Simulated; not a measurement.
What PBE and HSE06 cost for Mo23CuS48

The system is a supercell of composition Mo23CuS48 with a charge of −1 per cell. A run at the HSE06 level (72 atoms, 1×1×1 shifted k mesh) took 20 s, on one NVIDIA H100 GPU and 4 threads of an AMD EPYC 7R13 (Zen 3), building on an earlier run. Every run below took under a minute.

Cell: 72 atoms, edges of 10.816, 10.816 and 12.083 Å, angles of 90°, 90° and 120°, 17.00 Å³ per atom. Single points with forces, run with an electronic-structure code. Settings: no spin polarisation. Each one ran with one NVIDIA H100 GPU and 4 threads of an AMD EPYC 7R13 (Zen 3).

Method  Basis                         k mesh         Gap (eV)  Largest force (eV/Å)  Wall time  Notes
PBE     PAW (an earlier set), 420 eV  2×2×2 shifted  0.25      0.142                 7.8 s      started from an earlier run; also populations and analysis of states
r²SCAN  PAW (an earlier set), 500 eV  1×1×1 shifted  0.39      0.283                 3.7 s
HSE06   PAW (an earlier set), 420 eV  1×1×1 shifted  0.80      0.598                 20 s       started from an earlier run; also populations and analysis of states

No ratio to PBE is drawn for r²SCAN or HSE06, since the runs differ in settings.

Each time is the wall time of a single run on a host shared with other jobs, which makes it rough. Other jobs may have used the GPU too. The program was a development build of December 2026, and later builds may differ in speed. Gaps lie between the cell's highest filled and lowest empty level on the k mesh. The results hold for the settings shown, and need not be converged.
